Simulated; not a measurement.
# What PBE and PBE0 cost for C17H9F6N3

C17H9F6N3 has 35 atoms, and is taken here with a charge of +1 and with spin multiplicity 2. A run at the PBE0-D4/def2-TZVP level (860 basis functions) finished in 14 s, on one NVIDIA H100 GPU and 2 threads of an AMD EPYC 7R13 (Zen 3). Every run below took under a minute.

Neighbour distances: C–F 1.35 to 1.36 Å, C–N 1.33 to 1.35 Å, C–C 1.40 to 1.52 Å, C–H 1.10 Å. Single points, run with an electronic-structure code. Settings: def2-TZVP (860 functions); unrestricted; no search from other starts; density fitting. Each one ran with one NVIDIA H100 GPU and 2 threads of an AMD EPYC 7R13 (Zen 3).

| Method | Energy (hartree) | Wall time | Notes |
| --- | --- | --- | --- |
| PBE-D4 | −1415.32943 | 16 s | started from an earlier run |
| PBE0-D4 | −1415.34209 | 14 s |  |

No cost ratio is given, since the runs differ in settings.

The PBE0-D4 run was launched with `dft run in.yaml --threads 2 --pin off --events-out ev --progress --plain --max-ram 32768MiB --backend cuda --devices 0, --max-vram 18GiB`.

Times are wall-clock times, each measured once on a shared host, where other jobs can slow it. Other jobs may have used the GPU too. The times of the program are those of a development build of December 2026. Results belong to these settings; their convergence is not shown here.
